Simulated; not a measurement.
# Timings for Hf32O63F: PBE, HSE06 and more

The system is a supercell of composition Hf32O63F with a charge of −1 per cell. A run at the HSE06 level (96 atoms, 1×1×1 k mesh) needed 37 s, on one NVIDIA H100 GPU and 4 threads of an AMD EPYC 7R13 (Zen 3), building on an earlier run.

Cell: 96 atoms, edges of 10.589, 11.438 and 10.203 Å, angles of 90°, 90° and 62.4°, 11.41 Å³ per atom. Single points with forces, run with an electronic-structure code. Settings: a 1×1×1 k mesh; no spin polarisation. Each run used one NVIDIA H100 GPU and 4 threads of an AMD EPYC 7R13 (Zen 3).

| Method | Basis | Gap (eV) | Largest force (eV/Å) | Wall time | Notes |
| --- | --- | --- | --- | --- | --- |
| PBE | PAW (an earlier set), 420 eV | 1.05 | 0.027 | 7.6 s | started from an earlier run |
| r²SCAN | PAW (an earlier set), 500 eV | 1.24 | 0.145 | 8.3 s |  |
| HSE06 | PAW (an earlier set), 420 eV | 1.80 | 0.294 | 37 s | started from an earlier run; also populations and analysis of states |

No ratio to PBE is drawn for r²SCAN or HSE06, since the runs differ in settings. The gap is 0.75 eV wider with HSE06 than with PBE.

Times are wall-clock times, each measured once on a host shared with other jobs, which makes it rough. Other jobs may have used the GPU too. The times of the program are those of a development build of December 2026. Gaps lie between the cell's highest filled and lowest empty level on the k mesh. The results hold for the settings shown, and need not be converged.
